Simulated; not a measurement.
# How long does CCSD(T) take for CH4BrFOSi?

CH4BrFOSi (SMILES FC(Br)O[SiH3]) has 9 atoms, and is taken here as neutral and with spin multiplicity 1. A run at the CCSD(T)/def2-TZVPP level (239 basis functions) finished in 8.6 min, on 4 threads of an AMD EPYC 7571. Every run below took under ten minutes.

Neighbour distances include: C–Br 1.98 Å, Si–O 1.68 Å, C–F 1.36 Å, C–O 1.34 Å. Single points, run with an electronic-structure code. Each run used 4 threads of an AMD EPYC 7571.

| Method | Basis | Energy (hartree) | Correlation energy (hartree) | HOMO–LUMO gap (eV) | Dipole (D) | Wall time | Notes |
| --- | --- | --- | --- | --- | --- | --- | --- |
| BLYP-D4 | def2-TZVPP (239 functions) | −3079.35806 | – | 5.49 | – | 6.5 s |  |
| revPBE-D4 | def2-TZVPP (239 functions) | −3079.02395 | – | 5.62 | – | 7.0 s |  |
| B97M-V | def2-TZVPP (239 functions) | −3078.76115 | – | 6.31 | – | 25 s |  |
| r²SCAN-D4 | def2-TZVPP (239 functions) | −3079.21903 | – | 6.15 | 1.55 | 14 s | also forces |
| BHLYP-D4 | def2-TZVPP (239 functions) | −3079.26189 | – | 10.20 | – | 11 s |  |
| HSE06-D4 | def2-TZVPP (239 functions) | −3078.70825 | – | 7.16 | – | 11 s |  |
| PBE0-D4 | def2-TZVPP (239 functions) | −3078.72031 | – | 7.95 | – | 10 s |  |
| B2PLYP | def2-TZVPP (239 functions) | −3078.71821 | – | – | – | 21 s | 17 frozen orbitals |
| MP2 | def2-QZVPP (450 functions) | −3077.48211 | −1.43167 | – | – | 51 s | 17 frozen orbitals |
| RPA@PBE | def2-TZVPP (239 functions) | −3077.55720 | −1.64922 | – | – | 13 s | 17 frozen orbitals |
| CCSD(T) | def2-TZVPP (239 functions) | −3077.09986 | −1.11777 | – | – | 8.6 min | 17 frozen orbitals |

On like hardware and at like settings, B2PLYP/def2-TZVPP took about 3.1 times as long as BLYP-D4/def2-TZVPP, RPA@PBE/def2-TZVPP about 1.9 times and CCSD(T)/def2-TZVPP about 79 times. No ratio to BLYP-D4/def2-TZVPP is drawn for r²SCAN-D4/def2-TZVPP or MP2/def2-QZVPP, since the runs differ in settings.

Neighbour distances at the start include: C–Br 1.93 Å, Si–O 1.69 Å, C–F 1.29 Å, C–O 1.47 Å. Geometry optimisations, computed with an electronic-structure code. Settings: def2-SVP (112 functions).

| Method | Energy (hartree) | Dipole (D) | Wall time | Hardware |
| --- | --- | --- | --- | --- |
| PBE-D4 | −3077.92466 | 1.62 | 71 s | 4 threads, AMD EPYC 7571 |
| r²SCAN-D4 | −3078.54613 | 1.69 | 2.2 min | 2 threads, Arm Neoverse V1 |
| B3LYP-D4 | −3078.74037 | 1.58 | 87 s | 2 threads, Arm Neoverse V1 |

No ratio to PBE-D4 is drawn for r²SCAN-D4 or B3LYP-D4, since the runs differ in hardware and settings.

The CCSD(T)/def2-TZVPP run was launched with `dft run in.yaml --threads 4 --pin off --events-out ev --progress --plain --max-ram 10444MiB`.

Each time is the wall time of a single run on a host shared with other jobs, which makes it rough. The program was a development build of December 2026, and later builds may differ in speed. Unless noted, its times include a search for a lower state from other starts. The results hold for the settings shown, and need not be converged.
